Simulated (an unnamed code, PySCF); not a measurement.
# How long does full CI take for SiH2Cl?

SiH2Cl has 4 atoms, and is taken here with a charge of +1 and with spin multiplicity 1. A run at the full CI/STO-3G level (20 basis functions) took 0.44 s in the unnamed code, on 1 thread of an AMD EPYC 7R43 (Zen 3). Every run below took under a minute.

Neighbour distances: Si–Cl 2.02 Å, Si–H 1.45 Å. Single points, run with the unnamed code. Settings: STO-3G (20 functions). Hardware for each run: 1 thread of an AMD EPYC 7R43 (Zen 3).

| Method | Energy (hartree) | Correlation energy (hartree) | Wall time | Notes |
| --- | --- | --- | --- | --- |
| BLYP | −742.16000 | – | 0.91 s |  |
| revPBE | −742.10052 | – | 0.95 s |  |
| r²SCAN | −742.21339 | – | 2.3 s |  |
| HF | −741.09736 | – | 0.16 s |  |
| B3LYP | −742.24207 | – | 0.91 s |  |
| PBE0 | −741.98939 | – | 0.99 s |  |
| ωB97M-V | −742.31498 | – | 11 s |  |
| B2PLYP | −741.94467 | – | 1.2 s | 10 frozen orbitals |
| MP2 | −741.14658 | −0.04922 | 0.16 s | 10 frozen orbitals |
| RPA@PBE | −741.20827 | −0.12941 | 1.3 s | 10 frozen orbitals |
| CCSD(T) | −741.16910 | −0.07174 | 0.22 s | 10 frozen orbitals |
| CCSDT | −741.16988 | −0.07252 | 0.28 s | 10 frozen orbitals |
| CCSDT(Q) | −741.16993 | −0.07257 | 0.30 s | 10 frozen orbitals |
| CCSDTQ | −741.16984 | −0.07248 | 2.3 s | 10 frozen orbitals |
| full CI | −741.16982 | – | 0.44 s | 10 frozen orbitals |

With matching settings and hardware, ωB97M-V took about 4.5 times as long as r²SCAN, B2PLYP about 0.52 times and RPA@PBE about 0.56 times. A ratio under one can come from fewer iterations or a quieter host. No ratio to r²SCAN is drawn for the other higher levels, because of different settings or a very short run. CCSDTQ lies 0.74 millihartree below CCSD(T).

The geometry is the same as above. Single points, computed with PySCF 2.14.0. Settings: STO-3G (20 functions). Hardware for each run: 1 thread of an Arm Neoverse V2.

| Method | Energy (hartree) | Correlation energy (hartree) | HOMO–LUMO gap (eV) | Notes |
| --- | --- | --- | --- | --- |
| PBE | −741.87708 | – | 2.50 |  |
| r²SCAN | −742.21337 | – | 2.87 |  |
| B3LYP | −742.24207 | – | 4.30 |  |
| B2PLYP | −741.94467 | – | – | 10 frozen orbitals |
| MP2 | −741.14658 | −0.04922 | – | 10 frozen orbitals |
| CISD | −741.16451 | −0.06714 | – | 10 frozen orbitals |
| CCSD(T) | −741.16910 | −0.07174 | – | 10 frozen orbitals |
| CCSDTQ | −741.16984 | −0.07248 | – | 10 frozen orbitals |

No ratio to PBE is drawn for the higher levels, because of a very short run. CCSDTQ lies 0.74 millihartree below CCSD(T).

The full CI run was launched with `dft run job.yaml --threads 1 --pin off --max-ram 2610MiB --events-out events.jsonl --progress --plain --runs-dir runs`.

Each time is the wall time of a single run on a shared host, where other jobs can slow it. The unnamed code was a development build of December 2026, and later builds may differ in speed. Unless noted, its times include a search for a lower state from other starts. Results belong to these settings; their convergence is not shown here.
